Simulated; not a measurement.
# How long does r²SCAN take for Zn2NCl?

The system is a crystal of composition Zn2NCl. A run at the r²SCAN level (16 atoms, 4×4×5 k mesh) needed 5.9 min, on 1 thread of an Intel Xeon Platinum 8375C (Ice Lake), building on an earlier run. Every run below took under ten minutes.

Starting cell: 16 atoms, space group Pna2_1, edges of 6.125, 7.333 and 5.929 Å, angles of 90°, 16.64 Å³ per atom. Relaxation of cell and atoms, computed with an electronic-structure code. Further output: fields on a grid. Settings: plane waves to 420 eV with PAW; a 6×4×6 k mesh; no spin polarisation. PBE-D3(BJ) took 5.0 min on 4 threads of an Arm Neoverse V1. Result: relaxed volume 16.66 Å³/atom, gap 2.14 eV.

Another cell: 16 atoms, space group Pna2_1, edges of 6.107, 7.508 and 5.981 Å, angles of 90°, 17.14 Å³ per atom. Single point with forces, stress, DOS, Bader charges, populations and fields on a grid, computed with an electronic-structure code. Settings: plane waves to 500 eV with PAW; a 4×4×5 k mesh; no spin polarisation; started from an earlier run. r²SCAN took 5.9 min on 1 thread of an Intel Xeon Platinum 8375C (Ice Lake). Result: gap 2.73 eV, pressure 0.1 GPa, largest force 0.366 eV/Å.

The r²SCAN run was launched with `dft run input.yaml --threads 1 --pin off --max-ram 2560MiB --backend cpu --events-out ev --progress --plain --runs-dir out`.

Times are wall-clock times, each measured once on a shared host, where other jobs can slow it. The program was a development build of December 2026, and later builds may differ in speed. Gaps are read on the k mesh, which can miss the band edges. Results belong to these settings; their convergence is not shown here.
